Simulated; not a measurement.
# The cost of calculations on GeSiNH3Cl

GeSiNH3Cl (SMILES N[SiH]=[Ge][Cl]) has 7 atoms, and is taken here as neutral and with spin multiplicity 2. A run at the r²SCAN-D4/def2-SVP level (97 basis functions) needed 3.0 s, on 2 threads of an Arm Neoverse V2. Every run below took under ten seconds.

Neighbour distances include: Ge–Cl 2.20 Å, Ge–Si 2.34 Å, Si–N 1.72 Å, Si–H 1.48 Å. Single points, computed with an electronic-structure code. Settings: unrestricted. Each run used 2 threads of an Arm Neoverse V2.

| Method | Basis | Energy (hartree) | Wall time | Notes |
| --- | --- | --- | --- | --- |
| r²SCAN-D4 | def2-SVP (97 functions) | −2882.65265 | 3.0 s | no search from other starts |
| HF | STO-3G (44 functions) | −2847.41737 | 0.30 s |  |

No cost ratio is given, since the runs differ in settings.

The r²SCAN-D4/def2-SVP run was launched with `dft run input.yaml --threads 2 --pin off --max-ram 4350MiB --events-out events.jsonl --progress --plain --runs-dir runs`.

Each time is the wall time of a single run on a shared host, where other jobs can slow it. The times of the program are those of a development build of December 2026. Unless noted, its times include a search for a lower state from other starts. Results belong to these settings; their convergence is not shown here.
